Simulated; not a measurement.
# How long does CCSD(T) take for BSeO?

BSeO (SMILES O=B[Se-]) has 3 atoms, and is taken here with a charge of −1 and with spin multiplicity 3, which need not be its ground state. A run at the CCSD(T)/def2-TZVPPD level (134 basis functions) finished in 2.4 min, on 1 thread of an Intel Xeon at 2.5 GHz (Skylake/Cascade Lake). Every run below took under five minutes.

Neighbour distances: B–Se 2.09 Å, B–O 1.25 Å. Single points, computed with an electronic-structure code. Settings: unrestricted. Each run used 1 thread of an Intel Xeon at 2.5 GHz (Skylake/Cascade Lake).
- PBE0 (def2-TZVPD, 134 functions; also forces): 27 s; energy −2501.30851 hartree
- CCSD(T) (def2-TZVPPD, 134 functions; 11 frozen orbitals): 2.4 min; energy −2500.07737 hartree, correlation energy −0.60575 hartree

No ratio is drawn from the two times, since the runs differ in settings. The highest filled level lies above zero in at least one run, where the extra charge is then held only by the finite basis.

The CCSD(T)/def2-TZVPPD run was launched with `dft run input.yaml --threads 1 --pin off --max-ram 2610MiB --events-out events.jsonl --progress --plain --runs-dir runs`.

Each time is the wall time of a single run on a host shared with other jobs, which makes it rough. The program was a development build of December 2026, and later builds may differ in speed. Unless noted, its times include a search for a lower state from other starts. Results belong to these settings; their convergence is not shown here.
